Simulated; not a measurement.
# The cost of calculations on C3H4Si

C3H4Si has 8 atoms, and is taken here as neutral and with spin multiplicity 1. A run at the CCSD(T)/def2-TZVPP level (191 basis functions) took 44 s, on 2 threads of an Arm Neoverse V1. Every run below took under a minute.

Neighbour distances: Si–C 1.82 Å, C–C 1.22 to 1.44 Å, Si–H 1.53 Å, C–H 1.09 Å. Single points, run with an electronic-structure code. Settings: def2-TZVPP (191 functions). Hardware for each run: 2 threads of an Arm Neoverse V1.
- PBE-D4: 1.9 s; energy −405.85368 hartree
- r²SCAN-D4: 3.9 s; energy −406.05231 hartree
- B3LYP-D4: 2.2 s; energy −406.19307 hartree
- PBE0-D4: 2.5 s; energy −405.88805 hartree, HOMO–LUMO gap 3.57 eV
- ωB97M-V: 8.0 s; energy −406.08297 hartree
- CCSD(T) (8 frozen orbitals): 44 s; energy −405.44699 hartree, correlation energy −0.63491 hartree

With matching settings and hardware, r²SCAN-D4 took about 2.0 times as long as PBE-D4, ωB97M-V about 4.2 times and CCSD(T) about 23 times.

The CCSD(T) run was launched with `dft run in.yaml --threads 2 --pin off --events-out ev --progress --plain --max-ram 4352MiB`.

Times are wall-clock times, each measured once on a shared host, where other jobs can slow it. The times of the program are those of a development build of December 2026. Unless noted, its times include a search for a lower state from other starts. Results belong to these settings; their convergence is not shown here.
